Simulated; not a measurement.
# What r²SCAN and CCSD(T) cost for CH3BBrF

CH3BBrF (SMILES FBCBr) has 7 atoms, and is taken here as neutral and with spin multiplicity 1. A run at the CCSD(T)/def2-TZVP level (159 basis functions) finished in 42 s, on 2 threads of an Intel Xeon Platinum 8259CL (Cascade Lake). Every run below took under a minute.

Neighbour distances include: C–Br 1.99 Å, B–F 1.33 Å, B–C 1.57 Å, C–H 1.10 Å. Single points, computed with an electronic-structure code. Each one ran with 2 threads of an Intel Xeon Platinum 8259CL (Cascade Lake).
- PBE0 (def2-TZVPD, 198 functions; also forces): 6.3 s; energy −2738.40156 hartree, HOMO–LUMO gap 6.70 eV, dipole 1.77 D
- CCSD(T) (def2-TZVP, 159 functions; 12 frozen orbitals): 42 s; energy −2737.11808 hartree, correlation energy −0.83907 hartree

No cost ratio is given, since the runs differ in settings.

Another geometry was used too. Neighbour distances include: C–Br 1.95 Å, B–F 1.31 Å, B–C 1.58 Å, C–H 1.09 Å. Single point, run with an electronic-structure code. Settings: def2-SVP (89 functions); no search from other starts. r²SCAN-D4 took 1.4 s on 2 threads of an Intel Xeon Platinum 8259CL (Cascade Lake). Result: energy −2738.27549 hartree, HOMO–LUMO gap 5.15 eV.

The CCSD(T)/def2-TZVP run was launched with `dft run input.yaml --threads 2 --pin off --max-ram 4350MiB --events-out events.jsonl --progress --plain --runs-dir runs`.

Times are wall-clock times, each measured once on a shared host, where other jobs can slow it. The program was a development build of December 2026, and later builds may differ in speed. Unless noted, its times include a search for a lower state from other starts. The results hold for the settings shown, and need not be converged.
